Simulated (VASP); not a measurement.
# How long does HSE06 take for YSn2?

The system is a crystal of composition YSn2. A run at the HSE06 level (6 atoms, 3×3×3 k mesh) needed 33 min in VASP, with 4 MPI ranks on an AMD EPYC 9R14 (Zen 4).

Cell: 6 atoms, space group Cmcm, edges of 4.399, 8.693 and 4.317 Å, angles of 90°, 90° and 75.3°, 26.62 Å³ per atom. Single points with forces, stress and fields on a grid, computed with VASP 6.6.1.

| Method | Basis | k mesh | Gap (eV) | Pressure (GPa) | Largest force (eV/Å) | Wall time | Hardware | Notes |
| --- | --- | --- | --- | --- | --- | --- | --- | --- |
| PBE+U | PAW (Sn_d, Y_sv), 500 eV | 4×4×4 | none | 6.1 | 0.263 | 3.5 min | 1 MPI rank, Intel Xeon Platinum 8559C (Emerald Rapids) | U = 6 eV on Y; spin-polarised; also populations |
| HSE06 | PAW (Sn_d, Y_sv), 400 eV | 3×3×3 | none | −1.0 | 0.244 | 33 min | 4 MPI ranks, AMD EPYC 9R14 (Zen 4) | no spin polarisation |

No cost ratio is given, since the runs differ in hardware and settings. The time of HSE06 includes a first step with PBE, which took 17 s.

Each step of the HSE06 run was launched with `mpirun -np 4 vasp_std > vasp.out`.

Times are wall-clock times, each measured once on a shared host, where other jobs can slow it. The 3×3×3 mesh is coarse, and a denser one would cost more. Results belong to these settings; their convergence is not shown here.
